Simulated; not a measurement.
What r²SCAN and CCSD(T) cost for C2H5ClGeSi

C2H5ClGeSi (SMILES C#C[SiH](Cl)[GeH3]) has 10 atoms, and is taken here as neutral and with spin multiplicity 1. A run at the CCSD(T)/def2-SVP level (121 basis functions) needed 29 s, on 2 threads of an Intel Xeon at 2.5 GHz (Skylake/Cascade Lake). Every run below took under a minute.

Neighbour distances include: Ge–Si 2.38 Å, Si–Cl 2.08 Å, Si–C 1.83 Å, C–C 1.22 Å. Single points, computed with an electronic-structure code. Each one ran with 2 threads of an Intel Xeon at 2.5 GHz (Skylake/Cascade Lake).

Method   Basis                       Energy (hartree)  Correlation energy (hartree)  Wall time  Notes
MP2      def2-TZVPP (264 functions)  −2903.36660       −0.86920                      22 s       21 frozen orbitals
CCSD(T)  def2-SVP (121 functions)    −2902.66147       −0.77955                      29 s       21 frozen orbitals

No cost ratio is given, since the runs differ in settings.

Another geometry was used too. Neighbour distances include: Ge–Si 2.34 Å, Si–Cl 2.02 Å, Si–C 1.85 Å, C–C 1.20 Å. Single point, computed with an electronic-structure code. Settings: def2-SVP (121 functions); no search from other starts. r²SCAN-D4 took 3.3 s on 2 threads of an Intel Xeon at 2.5 GHz (Skylake/Cascade Lake). Result: energy −2905.23107 hartree, HOMO–LUMO gap 5.77 eV.

The CCSD(T)/def2-SVP run was launched with:
    dft run input.yaml --threads 2 --pin off --max-ram 5220MiB --events-out events.jsonl --progress --plain --runs-dir runs

Times are wall-clock times, each measured once on a shared host, where other jobs can slow it. The program was a development build of December 2026, and later builds may differ in speed. Unless noted, its times include a search for a lower state from other starts. The results hold for the settings shown, and need not be converged.
